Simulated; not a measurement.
# What PBE and CCSD(T) cost for InH2SO

InH2SO has 5 atoms, and is taken here with a charge of −1 and with spin multiplicity 1. A run at the CCSD(T)/def2-TZVPPD level (181 basis functions) needed 83 s, on 2 threads of an Arm Neoverse V1. Every run below took under five minutes.

Neighbour distances: In–S 2.28 Å, In–O 2.06 Å, In–H 1.74 Å, O–H 0.96 Å. Single points, run with an electronic-structure code. Settings: def2-TZVPPD (181 functions); core potential. Each one ran with 2 threads of an Arm Neoverse V1.
- PBE-D4: 2.7 s; energy −664.66620 hartree
- r²SCAN-D4: 6.0 s; energy −664.91870 hartree
- B3LYP-D4: 3.8 s; energy −665.00438 hartree
- PBE0-D4: 3.5 s; energy −664.69047 hartree, HOMO–LUMO gap 4.42 eV
- ωB97M-V: 11 s; energy −664.81102 hartree
- CCSD(T) (10 frozen orbitals): 83 s; energy −663.66598 hartree, correlation energy −0.76814 hartree

With matching settings and hardware, r²SCAN-D4 took about 2.3 times as long as PBE-D4, ωB97M-V about 4.1 times and CCSD(T) about 31 times.

The CCSD(T) run was launched with `dft run in.yaml --threads 2 --pin off --events-out ev --progress --plain --max-ram 4352MiB`.

Times are wall-clock times, each measured once on a host shared with other jobs, which makes it rough. The times of the program are those of a development build of December 2026. Unless noted, its times include a search for a lower state from other starts. Results belong to these settings; their convergence is not shown here.
